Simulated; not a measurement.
The cost of calculations on WCo4

WCo4 has 5 atoms, and is taken here as neutral and with spin multiplicity 9, which need not be its ground state. A run at the RPA@PBE/def2-TZVP level (220 basis functions) took 40 s, on 4 threads of an Arm Neoverse V2, building on an earlier run. Every run below took under ten minutes.

Neighbour distances: W–Co 2.22 to 2.85 Å, Co–Co 2.16 to 2.45 Å. Single points, run with an electronic-structure code. Settings: def2-TZVP (220 functions); unrestricted; no search from other starts; core potential; started from an earlier run. Hardware for each run: 4 threads of an Arm Neoverse V2.

Method     Energy (hartree)  Correlation energy (hartree)  Dipole (D)  Wall time  Notes
PBE-D4     −5597.37434       –                             –           21 s
r²SCAN-D4  −5598.15535       –                             –           2.7 min
HSE06-D4   −5597.11249       –                             –           2.5 min
PBE0-D4    −5597.13271       –                             0.68        5.4 min    also forces
MP2        −5594.02697       −2.38733                      –           4.2 min    20 frozen orbitals
RPA@PBE    −5595.01677       −4.47939                      –           40 s       20 frozen orbitals

No ratio to PBE-D4 is drawn for the higher levels, because of different settings or a start from an earlier run. ⟨S²⟩ of the unrestricted determinant reaches 24.50, against 20.00 for a pure spin state.

The RPA@PBE run was launched with:
    dft run in.yaml --threads 4 --pin off --events-out ev --progress --plain --max-ram 4787MiB

Each time is the wall time of a single run on a host shared with other jobs, which makes it rough. The program was a development build of December 2026, and later builds may differ in speed. Results belong to these settings; their convergence is not shown here.
